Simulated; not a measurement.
# Si2PH at 2 levels of theory: results, times and hardware

Si2PH has 4 atoms, and is taken here as neutral and with spin multiplicity 1. A run at the CCSD(T)/def2-TZVPP level (140 basis functions) finished in 5.4 s, on 1 thread of an Intel Xeon 6975P-C (Granite Rapids). Every run below took under ten seconds.

Neighbour distances: Si–P 2.17 Å, Si–Si 2.61 Å, Si–H 1.70 Å. Single points, computed with an electronic-structure code. Hardware for each run: 1 thread of an Intel Xeon 6975P-C (Granite Rapids).
- PBE0 (def2-TZVPD, 138 functions; also forces): 2.5 s; energy −920.55383 hartree, HOMO–LUMO gap 4.44 eV, dipole 0.91 D
- CCSD(T) (def2-TZVPP, 140 functions; 15 frozen orbitals): 5.4 s; energy −919.56927 hartree, correlation energy −0.41499 hartree

No cost ratio is given, since the runs differ in settings.

The CCSD(T)/def2-TZVPP run was launched with `dft run input.yaml --threads 1 --pin off --max-ram 2610MiB --events-out events.jsonl --progress --plain --runs-dir runs`.

Times are wall-clock times, each measured once on a host shared with other jobs, which makes it rough. The times of the program are those of a development build of December 2026. Unless noted, its times include a search for a lower state from other starts. The results hold for the settings shown, and need not be converged.
